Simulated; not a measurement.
# Timings for C3H4BF: BLYP, CCSD(T) and more

C3H4BF (SMILES BC1=CC1F) has 9 atoms, and is taken here as neutral and with spin multiplicity 1. A run at the CCSD(T)/def2-TZVPP level (211 basis functions) finished in 1.8 min, on 2 threads of an Arm Neoverse V1. Every run below took under five minutes.

Neighbour distances include: C–F 1.38 Å, C–C 1.31 to 1.52 Å, B–C 1.50 Å, C–H 1.08 to 1.09 Å. Single points, run with an electronic-structure code. Each run used 2 threads of an Arm Neoverse V1.

| Method | Basis | Energy (hartree) | Correlation energy (hartree) | HOMO–LUMO gap (eV) | Dipole (D) | Wall time | Notes |
| --- | --- | --- | --- | --- | --- | --- | --- |
| BLYP-D4 | def2-TZVPP (211 functions) | −241.34878 | – | 4.12 | – | 2.4 s |  |
| revPBE-D4 | def2-TZVPP (211 functions) | −241.35407 | – | 4.13 | – | 2.2 s |  |
| B97M-V | def2-TZVPP (211 functions) | −241.38669 | – | 4.67 | – | 11 s |  |
| r²SCAN-D4 | def2-TZVPP (211 functions) | −241.27655 | – | 4.66 | 1.71 | 5.5 s | also forces |
| HSE06-D4 | def2-TZVPP (211 functions) | −241.12168 | – | 5.50 | – | 3.2 s |  |
| PBE0-D4 | def2-TZVPP (211 functions) | −241.13472 | – | 6.28 | – | 3.0 s |  |
| r²SCANh-D4 | def2-TZVPP (211 functions) | −241.26462 | – | 5.48 | – | 5.5 s |  |
| PBE-QIDH | def2-TZVPP (211 functions) | −241.08955 | – | – | – | 6.5 s | 5 frozen orbitals |
| MP2 | def2-QZVPP (405 functions) | −240.92958 | −0.87608 | – | – | 23 s | 5 frozen orbitals |
| RPA@PBE | def2-TZVPP (211 functions) | −241.30180 | −1.31212 | – | – | 6.0 s | 5 frozen orbitals |
| CCSD(T) | def2-TZVPP (211 functions) | −240.92091 | −0.87794 | – | – | 1.8 min | 5 frozen orbitals |

At the same numerical settings on the same kind of machine, PBE-QIDH/def2-TZVPP took about 2.7 times as long as BLYP-D4/def2-TZVPP, RPA@PBE/def2-TZVPP about 2.5 times and CCSD(T)/def2-TZVPP about 44 times. No ratio to BLYP-D4/def2-TZVPP is drawn for r²SCAN-D4/def2-TZVPP or MP2/def2-QZVPP, since the runs differ in settings.

The CCSD(T)/def2-TZVPP run was launched with `dft run in.yaml --threads 2 --pin off --events-out ev --progress --plain --max-ram 4352MiB`.

Times are wall-clock times, each measured once on a host shared with other jobs, which makes it rough. The times of the program are those of a development build of December 2026. Unless noted, its times include a search for a lower state from other starts. The results hold for the settings shown, and need not be converged.
